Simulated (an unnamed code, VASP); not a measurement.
# RuAs2: results and run times by method

The system is a crystal of composition RuAs2. A relaxation of cell and atoms at the r²SCAN+rVV10 level (9 atoms, 6×4×4 k mesh) took 4.2 min in the unnamed code, on 2 threads of an AMD EPYC 7R13 (Zen 3).

Starting cell: 9 atoms, space group P-3, edges of 3.845, 6.601 and 6.601 Å, angles of 60°, 90° and 90°, 16.12 Å³ per atom. Relaxation of cell and atoms, computed with the unnamed code. Settings: plane waves to 500 eV with PAW; a 6×4×4 k mesh; no spin polarisation. r²SCAN+rVV10 took 4.2 min on 2 threads of an AMD EPYC 7R13 (Zen 3). Result: relaxed volume 16.32 Å³/atom, no gap.

The cell is the same as at the start above. Single point with forces and stress, run with VASP 6.6.1. Settings: plane waves to 500 eV with PAW (As, Ru_pv); a 6×4×4 k mesh; no spin polarisation; PBEsol. Result: no gap, pressure 0.4 GPa, largest force 0.017 eV/Å.

The r²SCAN+rVV10 run was launched with `dft run input.yaml --threads 2 --pin off --max-ram 20275MiB --backend cpu --events-out ev --progress --plain --runs-dir out`.

Each time is the wall time of a single run on a host shared with other jobs, which makes it rough. The unnamed code was a development build of December 2026, and later builds may differ in speed. The results hold for the settings shown, and need not be converged.
